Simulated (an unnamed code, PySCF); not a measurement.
# The cost of calculations on C5H8GeS

C5H8GeS (SMILES C[S][GeH]1[CH]=CC=[CH]1) has 15 atoms, and is taken here as neutral and with spin multiplicity 1. A run at the CCSD(T)/def2-SVP level (160 basis functions) took 52 s in the unnamed code, on 4 threads of an Arm Neoverse V1.

Neighbour distances include: Ge–S 2.22 Å, Ge–C 1.94 to 1.95 Å, C–S 1.82 Å, C–C 1.35 to 1.48 Å. Single points, run with the unnamed code. Each one ran with 4 threads of an Arm Neoverse V1.

| Method | Basis | Energy (hartree) | Correlation energy (hartree) | Wall time | Notes |
| --- | --- | --- | --- | --- | --- |
| MP2 | def2-TZVPP (357 functions) | −2668.19392 | −1.23657 | 14 s | 19 frozen orbitals |
| CCSD(T) | def2-SVP (160 functions) | −2667.45989 | −1.12078 | 52 s | 19 frozen orbitals |

No ratio is drawn from the two times, since the runs differ in settings.

Another geometry was used too. Neighbour distances include: Ge–S 2.22 Å, Ge–C 1.97 Å, C–S 1.82 Å, C–C 1.33 to 1.46 Å. TDDFT calculation with polarisability, run with PySCF 2.14.0 (with in-house routines). Settings: def2-SVPD (229 functions); density fitting; PBE0 (6 singlets and 2 triplets). Result: lowest singlet excitation 3.77 eV, HOMO–LUMO gap 4.92 eV.

Another geometry was used too. Neighbour distances include: Ge–S 2.23 Å, Ge–C 1.96 to 1.97 Å, C–S 1.83 Å, C–C 1.34 to 1.46 Å. Single point, computed with the unnamed code. Settings: def2-SVP (160 functions); no search from other starts. r²SCAN-D4 took 2.5 s on 4 threads of an Arm Neoverse V1. Result: energy −2669.83809 hartree.

The CCSD(T)/def2-SVP run was launched with `dft run input.yaml --threads 4 --pin off --max-ram 7830MiB --events-out events.jsonl --progress --plain --runs-dir runs`.

Each time is the wall time of a single run on a shared host, where other jobs can slow it. The times of the unnamed code are those of a development build of December 2026. Unless noted, its times include a search for a lower state from other starts. The results hold for the settings shown, and need not be converged.
